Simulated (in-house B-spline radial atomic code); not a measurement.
[The picture that belongs here is missing.]

The plutonium ion Pu³⁷⁺; electrons: [Kr] 4d9 4f11 7g1 (4d3/2: 3, 4d5/2: 6, 4f5/2: 5, 4f7/2: 6, 7g7/2: 1). Level of theory: Dirac-Hartree-Fock, average of configuration, Fermi nucleus, basis-set limit. Computed with an in-house B-spline radial code.

The plot shows the electron density ρ(r) on a logarithmic scale.

**What does the plot show?**

The density falls from 5.0×10⁶ electrons/bohr³ at the inner end (r = 0.00021 bohr) to 0.001 at r = 2.60 bohr, a common measure of the size of an atom or ion. The highest occupied orbital, 7g7/2 (⟨r⟩ = 1.58 bohr, −417.9 eV), is also the most diffuse and sets the fall-off far out: over the last part drawn ln ρ falls by 6.9 per bohr, against 2√(−2ε) = 11 for the pure exponential. The steps in the slope mark the shells; the radial density has its minima at 0.018, 0.073 and 0.21 bohr.

Time and hardware: the run behind this took 1.1 s (wall time) on one thread (processor not recorded).
